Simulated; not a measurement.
# What PBE and r²SCAN cost for GaSn

The system is a crystal of composition GaSn. A relaxation of cell and atoms at the r²SCAN level (2 atoms, 16×16×16 k mesh) needed 90 s, on 4 threads of an Intel Xeon 6975P-C (Granite Rapids). Every run below took under five minutes.

Starting cell: 2 atoms, space group I-4m2, edges of 3.054, 4.240 and 4.240 Å, angles of 82.5°, 68.9° and 68.9°, 23.90 Å³ per atom. Relaxations of cell and atoms, computed with an electronic-structure code. Settings: a 16×16×16 k mesh; no spin polarisation. Each one ran with 4 threads of an Intel Xeon 6975P-C (Granite Rapids).
- PBE (plane waves to 420 eV with PAW; also fields on a grid): 46 s; relaxed volume 23.97 Å³/atom, no gap
- PBEsol (plane waves to 420 eV with PAW): 35 s; relaxed volume 22.56 Å³/atom, no gap
- r²SCAN (plane waves to 500 eV with PAW; also fields on a grid): 90 s; relaxed volume 23.07 Å³/atom, no gap

No ratio to PBE is drawn for r²SCAN, since the runs differ in settings.

The r²SCAN run was launched with `dft run input.yaml --threads 4 --pin off --max-ram 6144MiB --backend cpu --events-out ev --progress --plain --runs-dir out`.

Times are wall-clock times, each measured once on a host shared with other jobs, which makes it rough. The program was a development build of December 2026, and later builds may differ in speed. The results hold for the settings shown, and need not be converged.
